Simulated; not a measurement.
# How long does LC-ωPBE take for C4H12GeN2?

C4H12GeN2 (SMILES C[N](C)[Ge][N](C)C) has 19 atoms, and is taken here as neutral and with spin multiplicity 3, which need not be its ground state. A run at the LC-ωPBE/ANO-RCC-VTZP level (391 basis functions) needed 2.1 min, on one NVIDIA H100 GPU and 2 threads of an AMD EPYC 7R13 (Zen 3). Every run below took under five minutes.

Neighbour distances: Ge–N 1.85 Å, C–N 1.44 Å, C–H 1.09 to 1.10 Å. Single points, run with an electronic-structure code. Settings: unrestricted.
- LC-ωPBE (ANO-RCC-VTZP, 391 functions; also forces): 2.1 min on one NVIDIA H100 GPU and 2 threads of an AMD EPYC 7R13 (Zen 3); energy −2367.68292 hartree, dipole 1.48 D
- r²SCANh-D4 (def2-mTZVPP, 220 functions): 35 s on 2 threads of an AMD EPYC 7R13 (Zen 3); energy −2345.94529 hartree

No cost ratio is given, since the runs differ in hardware and settings.

The LC-ωPBE/ANO-RCC-VTZP run was launched with `dft run in.yaml --threads 2 --pin off --events-out ev --progress --plain --max-ram 32768MiB --backend cuda --devices 0, --max-vram 18GiB`.

Times are wall-clock times, each measured once on a shared host, where other jobs can slow it. Other jobs may have used the GPU too. The program was a development build of December 2026, and later builds may differ in speed. Unless noted, its times include a search for a lower state from other starts. Results belong to these settings; their convergence is not shown here.
